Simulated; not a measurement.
# KGa31N32 at 2 levels of theory: results, times and hardware

The system is a supercell of composition KGa31N32 with a charge of −1 per cell. A relaxation of the atoms at the HSE06 level (64 atoms, 1×1×1 shifted k mesh) needed 75 s, on one NVIDIA GB200 GPU and 8 threads of an Arm Neoverse V2. Every run below took under five minutes.

Starting cell: 64 atoms, edges of 8.996 Å, angles of 90°, 11.38 Å³ per atom. Relaxation of the atoms, computed with an electronic-structure code. Further output: populations and analysis of states. Settings: plane waves to 420 eV with PAW; a 1×1×1 shifted k mesh; spin-polarised; symmetry off. HSE06 took 75 s on one NVIDIA GB200 GPU and 8 threads of an Arm Neoverse V2. Result: gap 1.59 eV, net moment 1.00 μB.

At one k point in this cell, the results of HSE06 may be off.

Starting cell: 64 atoms, edges of 8.996 Å, angles of 90°, 11.38 Å³ per atom. Its atoms' positions may differ from those above. Relaxation of the atoms, run with an electronic-structure code. Further output: populations. Settings: plane waves to 420 eV with PAW; a 1×1×1 shifted k mesh; spin-polarised; symmetry off. PBEsol took 7.5 s on one NVIDIA GB200 GPU and 8 threads of an Arm Neoverse V2. Result: gap 0.16 eV, net moment 1.00 μB.

The HSE06 run was launched with `dft run in.yaml --threads 8 --pin off --max-ram 118750MiB --runs-dir r --events-out ev --progress --plain --backend cuda --devices 0, --max-vram 170GiB`.

Times are wall-clock times, each measured once on a shared host, where other jobs can slow it. Other jobs may have used the GPU too. The program was a development build of December 2026, and later builds may differ in speed. With spin, its times can include a search for a lower state. Gaps lie between the cell's highest filled and lowest empty level on the k mesh. The 1×1×1 mesh is coarse, and a denser one would cost more. Results belong to these settings; their convergence is not shown here.
